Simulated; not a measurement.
# LaPt2B2C: results and run times by method

The system is a crystal of composition LaPt2B2C. A relaxation of cell and atoms at the r²SCAN level (6 atoms, 12×12×12 k mesh) took 55 s, on 8 threads of an Arm Neoverse V1. Every run below took under a minute.

Starting cell: 6 atoms, space group I4/mmm, edges of 6.078 Å, angles of 142.5°, 142.5° and 54.1°, 13.80 Å³ per atom. Relaxations of cell and atoms, computed with an electronic-structure code. Further output: fields on a grid. Settings: a 12×12×12 k mesh; no spin polarisation.

| Method | Basis | Relaxed volume (Å³/atom) | Gap (eV) | Wall time | Hardware |
| --- | --- | --- | --- | --- | --- |
| PBE | PAW, 420 eV | 13.64 | none | 25 s | 8 threads, Intel Xeon Platinum 8259CL (Cascade Lake) |
| PBEsol | PAW, 420 eV | 13.23 | none | 27 s | 8 threads, Arm Neoverse V2 |
| r²SCAN | PAW, 500 eV | 13.51 | none | 55 s | 8 threads, Arm Neoverse V1 |

No ratio to PBE is drawn for r²SCAN, since the runs differ in hardware and settings.

The r²SCAN run was launched with `dft run input.yaml --threads 8 --pin off --max-ram 14336MiB --backend cpu --events-out ev --progress --plain --runs-dir out`.

Each time is the wall time of a single run on a shared host, where other jobs can slow it. The program was a development build of December 2026, and later builds may differ in speed. The results hold for the settings shown, and need not be converged.
